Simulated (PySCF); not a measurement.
# C6H6NSe at 3 levels of theory: results, times and hardware

C6H6NSe (SMILES Nc1cccc([Se-])c1) has 14 atoms, and is taken here with a charge of −1 and with spin multiplicity 1. An NMR calculation at the PBE0/pcSseg-1 level (190 basis functions) finished in 37 s in PySCF, on 1 thread of an Arm Neoverse V1.

Neighbour distances include: C–Se 1.88 Å, C–N 1.41 Å, C–C 1.38 to 1.39 Å, N–H 1.01 Å. NMR calculations with field gradients, run with PySCF 2.14.0 (with in-house routines). Settings: density fitting.

| Method | Basis | Mean C shielding (ppm) | Mean H shielding (ppm) | HOMO–LUMO gap (eV) | Wall time | Hardware | Notes |
| --- | --- | --- | --- | --- | --- | --- | --- |
| HSE06 | def2-SVP (160 functions) | 67.7 | 27.11 | 3.56 | 33 s | 1 thread, Intel Xeon 6975P-C (Granite Rapids) | also a triplet excitation |
| LC-ωPBE | 6-31G* (142 functions) | 71.9 | 27.62 | 8.96 | 28 s | 1 thread, Intel Xeon 6975P-C (Granite Rapids) |  |
| PBE0 | pcSseg-1 (190 functions) | 51.5 | 26.67 | 4.29 | 37 s | 1 thread, Arm Neoverse V1 | also a triplet excitation and fields on a grid |

No ratio to HSE06/def2-SVP is drawn for LC-ωPBE/6-31G* or PBE0/pcSseg-1, since the runs differ in hardware or settings.

Times are wall-clock times, each measured once on a shared host, where other jobs can slow it. The results hold for the settings shown, and need not be converged.
